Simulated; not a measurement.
# How long does r²SCAN take for AlBN2?

AlBN2 (SMILES N1=[B-]2[Al+][N]12) has 4 atoms, and is taken here as neutral and with spin multiplicity 3, which need not be its ground state. A run at the r²SCAN-D4/def2-SVP level (60 basis functions) finished in 5.8 s, on 1 thread of an Intel Xeon at 2.5 GHz (Skylake/Cascade Lake). Every run below took under ten seconds.

Neighbour distances: Al–N 1.84 Å, Al–B 2.06 Å, N–N 1.31 Å, B–N 1.36 to 1.82 Å. Single points, run with an electronic-structure code. Settings: unrestricted. Each one ran with 1 thread of an Intel Xeon at 2.5 GHz (Skylake/Cascade Lake).
- r²SCAN-D4 (def2-SVP, 60 functions; no search from other starts): 5.8 s; energy −376.33341 hartree
- HF (STO-3G, 24 functions): 2.6 s; energy −370.69447 hartree

No cost ratio is given, since the runs differ in settings. ⟨S²⟩ of the unrestricted determinant reaches 2.40, against 2.00 for a pure spin state. A busy host probably lengthened the run of HF/STO-3G.

The r²SCAN-D4/def2-SVP run was launched with `dft run input.yaml --threads 1 --pin off --max-ram 2610MiB --events-out events.jsonl --progress --plain --runs-dir runs`.

Each time is the wall time of a single run on a host shared with other jobs, which makes it rough. The times of the program are those of a development build of December 2026. Unless noted, its times include a search for a lower state from other starts. The results hold for the settings shown, and need not be converged.
